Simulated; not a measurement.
# What PBE and RPA@PBE cost for Mo5Se9

Mo5Se9 has 14 atoms, and is taken here as neutral and with spin multiplicity 1. A run at the RPA@PBE/def2-SVP level (443 basis functions) took 16 s, on one NVIDIA H100 GPU and 2 threads of an AMD EPYC 7R13 (Zen 3), building on an earlier run. Every run below took under a minute.

Neighbour distances: Mo–Mo 2.49 to 3.08 Å, Mo–Se 2.26 to 2.62 Å, Se–Se 2.41 Å. Single points, computed with an electronic-structure code. Settings: no search from other starts; core potential; started from an earlier run. Hardware for each run: one NVIDIA H100 GPU and 2 threads of an AMD EPYC 7R13 (Zen 3).

| Method | Basis | Energy (hartree) | Correlation energy (hartree) | HOMO–LUMO gap (eV) | Dipole (D) | Wall time | Notes |
| --- | --- | --- | --- | --- | --- | --- | --- |
| PBE-D4 | def2-TZVP (632 functions) | −21952.91192 | – | 0.78 | 1.22 | 10 s | density fitting; also forces |
| revPBE-D4 | def2-TZVP (632 functions) | −21954.51001 | – | 0.80 | – | 7.0 s | density fitting |
| r²SCAN-D4 | def2-TZVP (632 functions) | −21955.99306 | – | 0.94 | – | 9.0 s | density fitting |
| PBE0-D4 | def2-TZVP (632 functions) | −21953.26601 | – | 2.23 | – | 17 s | density fitting |
| MP2 | def2-SVP (443 functions) | −21938.48730 | −4.71344 | – | – | 39 s | 81 frozen orbitals |
| RPA@PBE | def2-SVP (443 functions) | −21939.31977 | −5.83058 | – | – | 16 s | 81 frozen orbitals |

No ratio to PBE-D4/def2-TZVP is drawn for the higher levels, since the runs differ in settings.

The RPA@PBE/def2-SVP run was launched with `dft run in.yaml --threads 2 --pin off --events-out ev --progress --plain --max-ram 31744MiB --backend cuda --devices 0, --max-vram 18GiB`.

Each time is the wall time of a single run on a shared host, where other jobs can slow it. Other jobs may have used the GPU too. The program was a development build of December 2026, and later builds may differ in speed. Results belong to these settings; their convergence is not shown here.
